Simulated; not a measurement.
Timings for Sn3GeC4: PBEsol and HSE06

The system is a periodic cell of composition Sn3GeC4. A run at the HSE06 level (64 atoms, 1×1×1 k mesh) took 4.9 min, on 7 threads of an Arm Neoverse V2.

Cell: 64 atoms, space group P1, edges of 9.835 Å, angles of 90°, 14.86 Å³ per atom. Single point with forces, populations and analysis of states, computed with an electronic-structure code. Settings: plane waves to 420 eV with PAW; a 1×1×1 k mesh; no spin polarisation. HSE06 took 4.9 min on 7 threads of an Arm Neoverse V2. Result: largest force 0.153 eV/Å.

At one k point in this cell, the results of HSE06 may be off.

Starting cell: 64 atoms, space group P1, edges of 9.833 Å, angles of 90°, 14.86 Å³ per atom. Relaxation of the atoms and part of the cell, computed with an electronic-structure code. Further output: populations. Settings: plane waves to 420 eV with PAW; a 1×1×1 shifted k mesh; no spin polarisation; symmetry off. PBEsol took 76 s on 7 threads of an Arm Neoverse V2. Result: relaxed volume 14.86 Å³/atom, gap 2.09 eV.

The HSE06 run was launched with:
    dft run in.yaml --threads 7 --pin off --max-ram 13300MiB --runs-dir r --events-out ev --progress --plain

Times are wall-clock times, each measured once on a host shared with other jobs, which makes it rough. The times of the program are those of a development build of December 2026. Gaps are read on the k mesh, which can miss the band edges. Results belong to these settings; their convergence is not shown here.
